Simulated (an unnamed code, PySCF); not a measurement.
# C2HClF2 at 16 levels of theory: results, times and hardware

C2HClF2 has 6 atoms, and is taken here as neutral and with spin multiplicity 1. A run at the CCSD(T)/def2-TZVPP level (180 basis functions) took 25 s in the unnamed code, on 4 threads of a virtual AMD Turin.

Neighbour distances: C–Cl 1.69 Å, C–F 1.33 Å, C–C 1.32 Å, C–H 1.08 Å. The geometry need not be a minimum. Single points, run with the unnamed code. Hardware for each run: 4 threads of a virtual AMD Turin.

| Method | Basis | Energy (hartree) | Correlation energy (hartree) | HOMO–LUMO gap (eV) | Wall time | Notes |
| --- | --- | --- | --- | --- | --- | --- |
| BLYP-D4 | def2-TZVPP (180 functions) | −736.75422 | – | – | 0.91 s |  |
| PBE-D4 | def2-TZVPP (180 functions) | −736.32302 | – | – | 1.1 s |  |
| B97M-V | def2-TZVPP (180 functions) | −736.59397 | – | – | 3.5 s |  |
| r²SCAN-D4 | def2-TZVPP (180 functions) | −736.62947 | – | – | 1.7 s |  |
| B3LYP-D4 | def2-TZVPP (180 functions) | −736.80570 | – | – | 1.5 s |  |
| PBE0-D4 | def2-TZVPP (180 functions) | −736.35646 | – | 7.47 | 1.9 s |  |
| ωB97M-V | def2-TZVPP (180 functions) | −736.68875 | – | – | 3.7 s |  |
| PBE-QIDH | def2-TZVPP (180 functions) | −736.22734 | – | – | 3.1 s | 9 frozen orbitals |
| MP2 | def2-QZVPP (328 functions) | −735.87640 | −1.08128 | – | 9.5 s | 9 frozen orbitals |
| RPA@PBE | def2-TZVPP (180 functions) | −736.24031 | −1.53168 | – | 3.1 s | 9 frozen orbitals |
| CCSD(T) | def2-TZVPP (180 functions) | −735.82713 | −1.05674 | – | 25 s | 9 frozen orbitals |

On like hardware and at like settings, PBE-QIDH/def2-TZVPP took about 2.8 times as long as PBE-D4/def2-TZVPP, RPA@PBE/def2-TZVPP about 2.8 times and CCSD(T)/def2-TZVPP about 22 times. No ratio to PBE-D4/def2-TZVPP is drawn for MP2/def2-QZVPP, since the runs differ in settings.

Neighbour distances at the start: C–Cl 1.72 Å, C–F 1.33 to 1.34 Å, C–C 1.35 Å, C–H 1.10 Å. Geometry optimisations, run with the unnamed code.

| Method | Basis | Energy (hartree) | Dipole (D) | Wall time | Hardware | Notes |
| --- | --- | --- | --- | --- | --- | --- |
| PBE-D4 | def2-SVP (79 functions) | −735.82985 | 1.26 | 4.4 s | 2 threads, virtual AMD Turin (Zen 5) |  |
| r²SCAN-D4 | def2-TZVPP (180 functions) | −736.62946 | 1.44 | 29 s | 4 threads, Arm Neoverse N1 |  |
| PBE0-D4 | def2-TZVPP (180 functions) | −736.35629 | 1.49 | 25 s | 2 threads, virtual AMD Turin (Zen 5) |  |
| B2PLYP | def2-TZVPP (180 functions) | −736.48193 | – | 1.8 min | 4 threads, Arm Neoverse N1 | 9 frozen orbitals |

No ratio to PBE-D4/def2-SVP is drawn for r²SCAN-D4/def2-TZVPP, PBE0-D4/def2-TZVPP or B2PLYP/def2-TZVPP, since the runs differ in hardware or settings.

Another geometry was used too. Neighbour distances: C–Cl 1.70 Å, C–F 1.32 to 1.33 Å, C–C 1.32 Å, C–H 1.08 Å. Single points with forces, run with PySCF 2.14.0. Each one ran with 1 thread of an Intel Xeon at 2.7 GHz.

| Method | Basis | Energy (hartree) | HOMO–LUMO gap (eV) | Dipole (D) |
| --- | --- | --- | --- | --- |
| PBE | pcseg-2 (168 functions) | −736.32695 | 5.19 | 1.39 |
| r²SCAN | 6-311+G** (124 functions) | −736.58683 | 5.63 | 1.59 |
| HF | def2-SVP (79 functions) | −734.26864 | 14.67 | 1.98 |
| PBE0 | def2-SVP (79 functions) | −735.86076 | 7.59 | 1.49 |

The CCSD(T)/def2-TZVPP run was launched with `dft run in.yaml --threads 4 --pin off --events-out ev --progress --plain --max-ram 9574MiB`.

Times are wall-clock times, each measured once on a shared host, where other jobs can slow it. The unnamed code was a development build of December 2026, and later builds may differ in speed. Unless noted, its times include a search for a lower state from other starts. The results hold for the settings shown, and need not be converged.
